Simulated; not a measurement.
C2H6LiN at 6 levels of theory: results, times and hardware

C2H6LiN has 10 atoms, and is taken here as neutral and with spin multiplicity 1. A run at the CCSD(T)/def2-TZVPP level (196 basis functions) took 64 s, on 2 threads of an Arm Neoverse V1. Every run below took under five minutes.

Neighbour distances: C–N 1.47 to 1.49 Å, Li–C 1.84 Å, N–H 1.03 Å, C–H 1.09 to 1.10 Å. Single points, run with an electronic-structure code. Settings: def2-TZVPP (196 functions). Hardware for each run: 2 threads of an Arm Neoverse V1.

Method     Energy (hartree)  Correlation energy (hartree)  HOMO–LUMO gap (eV)  Wall time  Notes
PBE-D4     −141.80614        –                             –                   3.5 s
r²SCAN-D4  −141.91296        –                             –                   6.5 s
B3LYP-D4   −142.02649        –                             –                   3.9 s
PBE0-D4    −141.82185        –                             2.08                2.8 s
ωB97M-V    −141.92079        –                             –                   13 s
CCSD(T)    −141.70012        −0.68358                      –                   64 s       3 frozen orbitals

With matching settings and hardware, r²SCAN-D4 took about 1.9 times as long as PBE-D4, ωB97M-V about 3.6 times and CCSD(T) about 19 times.

The CCSD(T) run was launched with:
    dft run in.yaml --threads 2 --pin off --events-out ev --progress --plain --max-ram 4352MiB

Each time is the wall time of a single run on a shared host, where other jobs can slow it. The times of the program are those of a development build of December 2026. Unless noted, its times include a search for a lower state from other starts. The results hold for the settings shown, and need not be converged.
